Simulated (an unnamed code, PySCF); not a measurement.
# The cost of calculations on C3H3F3O2

C3H3F3O2 (SMILES O=C(O)CC(F)(F)F) has 11 atoms, and is taken here as neutral and with spin multiplicity 1. A run at the MP2/def2-TZVPP level (290 basis functions) needed 20 s in the unnamed code, on 2 threads of an Arm Neoverse N1.

Neighbour distances include: C–F 1.35 to 1.36 Å, C–O 1.21 to 1.36 Å, C–C 1.52 Å, O–H 0.98 Å. Single points, computed with the unnamed code. Hardware for each run: 2 threads of an Arm Neoverse N1.
- PBE0 (def2-SVPD, 199 functions; also forces): 15 s; energy −565.17530 hartree, HOMO–LUMO gap 8.18 eV, dipole 3.37 D
- MP2 (def2-TZVPP, 290 functions; 8 frozen orbitals): 20 s; energy −565.35692 hartree, correlation energy −1.68756 hartree
- CCSD(T) (def2-SVP, 127 functions; 8 frozen orbitals): 86 s; energy −564.35401 hartree, correlation energy −1.37336 hartree

No ratio to PBE0/def2-SVPD is drawn for MP2/def2-TZVPP or CCSD(T)/def2-SVP, since the runs differ in settings.

Another geometry was used too. Neighbour distances include: C–F 1.33 to 1.34 Å, C–O 1.20 to 1.34 Å, C–C 1.51 Å, O–H 0.97 Å. NMR calculations, run with PySCF 2.14.0 (with in-house routines). Settings: pcSseg-2 (330 functions); density fitting. Each run used 1 thread of an Arm Neoverse V1.
- KT3: mean C shielding 70.3 ppm, mean H shielding 27.56 ppm, HOMO–LUMO gap 5.59 eV
- B97-2: mean C shielding 68.7 ppm, mean H shielding 27.53 ppm, HOMO–LUMO gap 7.84 eV

Another geometry was used too. Neighbour distances include: C–F 1.33 to 1.35 Å, C–O 1.19 to 1.33 Å, C–C 1.52 Å, O–H 0.97 Å. Single point, run with the unnamed code. Settings: def2-SVP (127 functions); no search from other starts. r²SCAN-D4 took 4.8 s on 2 threads of an Arm Neoverse N1. Result: energy −565.44495 hartree.

The MP2/def2-TZVPP run was launched with `dft run input.yaml --threads 2 --pin off --max-ram 4350MiB --events-out events.jsonl --progress --plain --runs-dir runs`.

Times are wall-clock times, each measured once on a shared host, where other jobs can slow it. The unnamed code was a development build of December 2026, and later builds may differ in speed. Unless noted, its times include a search for a lower state from other starts. The results hold for the settings shown, and need not be converged.
